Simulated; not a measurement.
# C5H5FOS: results and run times by method

C5H5FOS (SMILES O=C1CSC(=CF)C1) has 13 atoms, and is taken here as neutral and with spin multiplicity 1. A run at the CCSD(T)/def2-SVP level (141 basis functions) finished in 31 s, on 4 threads of an Arm Neoverse V1.

Neighbour distances include: C–S 1.78 to 1.83 Å, C–F 1.34 Å, C–O 1.20 Å, C–C 1.33 to 1.54 Å. Single points, computed with an electronic-structure code. Hardware for each run: 4 threads of an Arm Neoverse V1.
- MP2 (def2-TZVPP, 329 functions; 12 frozen orbitals): 9.9 s; energy −765.64810 hartree, correlation energy −1.44077 hartree
- CCSD(T) (def2-SVP, 141 functions; 12 frozen orbitals): 31 s; energy −764.87662 hartree, correlation energy −1.24041 hartree

No ratio is drawn from the two times, since the runs differ in settings.

Another geometry was used too. Neighbour distances include: C–S 1.76 to 1.81 Å, C–F 1.35 Å, C–O 1.20 Å, C–C 1.33 to 1.52 Å. Single point, run with an electronic-structure code. Settings: def2-SVP (141 functions); no search from other starts. r²SCAN-D4 took 1.8 s on 4 threads of an Arm Neoverse V1. Result: energy −766.14797 hartree.

The CCSD(T)/def2-SVP run was launched with `dft run input.yaml --threads 4 --pin off --max-ram 7830MiB --events-out events.jsonl --progress --plain --runs-dir runs`.

Each time is the wall time of a single run on a host shared with other jobs, which makes it rough. The program was a development build of December 2026, and later builds may differ in speed. Unless noted, its times include a search for a lower state from other starts. The results hold for the settings shown, and need not be converged.
